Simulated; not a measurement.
# Timings for S7: PBE, RPA@PBE and more

S7 has 7 atoms, and is taken here with a charge of −1 and with spin multiplicity 2. A run at the RPA@PBE/def2-SVPD level (189 basis functions) finished in 12 s, on 4 threads of an Arm Neoverse V1, building on an earlier run. Every run below took under a minute.

Neighbour distances: S–S 2.00 to 2.14 Å. Single points, computed with an electronic-structure code. Settings: unrestricted; no search from other starts. Each one ran with 4 threads of an Arm Neoverse V1.

| Method | Basis | Energy (hartree) | Correlation energy (hartree) | Wall time | Notes |
| --- | --- | --- | --- | --- | --- |
| PBE-D4 | def2-TZVPD (322 functions) | −2786.42976 | – | 15 s | started from an earlier run; also forces |
| revPBE-D4 | def2-TZVPD (322 functions) | −2787.12257 | – | 14 s | started from an earlier run |
| r²SCAN-D4 | def2-TZVPD (322 functions) | −2787.39277 | – | 35 s | started from an earlier run |
| HF | STO-3G (63 functions) | −2752.07305 | – | 1.1 s |  |
| PBE0-D4 | def2-TZVPD (322 functions) | −2786.60396 | – | 32 s | started from an earlier run |
| MP2 | def2-SVPD (189 functions) | −2782.84997 | −0.95921 | 13 s | 35 frozen orbitals; started from an earlier run |
| RPA@PBE | def2-SVPD (189 functions) | −2783.40048 | −1.63005 | 12 s | 35 frozen orbitals; started from an earlier run |

No ratio to PBE-D4/def2-TZVPD is drawn for the higher levels, since the runs differ in settings. The highest filled level lies above zero in at least one run, where the extra charge is then held only by the finite basis.

The RPA@PBE/def2-SVPD run was launched with `dft run in.yaml --threads 4 --pin off --events-out ev --progress --plain --max-ram 4787MiB`.

Times are wall-clock times, each measured once on a host shared with other jobs, which makes it rough. The program was a development build of December 2026, and later builds may differ in speed. The results hold for the settings shown, and need not be converged.
